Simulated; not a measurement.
# C5H13NiP at 8 levels of theory: results, times and hardware

C5H13NiP has 20 atoms, and is taken here as neutral and with spin multiplicity 3, which need not be its ground state. A run at the MP2/def2-TZVP level (315 basis functions) needed 60 s, on 4 threads of an Arm Neoverse N1, building on an earlier run. Every run below took under five minutes.

Neighbour distances include: Ni–P 2.35 Å, Ni–C 1.98 to 2.17 Å, C–C 1.41 to 1.50 Å, P–H 1.42 to 1.43 Å. Single points, computed with an electronic-structure code. Settings: unrestricted; no search from other starts. Each one ran with 4 threads of an Arm Neoverse N1.

| Method | Basis | Energy (hartree) | Correlation energy (hartree) | Wall time | Notes |
| --- | --- | --- | --- | --- | --- |
| BLYP-D4 | def2-TZVP (315 functions) | −2048.09554 | – | 20 s | started from an earlier run |
| PBE-D4 | def2-TZVP (315 functions) | −2047.43390 | – | 19 s | started from an earlier run |
| r²SCAN-D4 | def2-TZVP (315 functions) | −2047.93537 | – | 43 s | started from an earlier run |
| HF | 6-31G (111 functions) | −2044.04332 | – | 7.5 s |  |
| B3LYP-D4 | 6-31G (111 functions) | −2047.74105 | – | 18 s |  |
| CAM-B3LYP-D4 | def2-TZVP (315 functions) | −2048.06479 | – | 1.9 min | started from an earlier run |
| PBE0-D4 | def2-TZVP (315 functions) | −2047.47298 | – | 1.8 min | started from an earlier run |
| MP2 | def2-TZVP (315 functions) | −2046.09412 | −1.59170 | 60 s | 15 frozen orbitals; started from an earlier run |

With matching settings and hardware, B3LYP-D4/6-31G took about 2.3 times as long as HF/6-31G. No ratio to HF/6-31G is drawn for CAM-B3LYP-D4/def2-TZVP, PBE0-D4/def2-TZVP or MP2/def2-TZVP, since the runs differ in settings.

The MP2/def2-TZVP run was launched with `dft run in.yaml --threads 4 --pin off --events-out ev --progress --plain --max-ram 8704MiB`.

Each time is the wall time of a single run on a shared host, where other jobs can slow it. The times of the program are those of a development build of December 2026. Results belong to these settings; their convergence is not shown here.
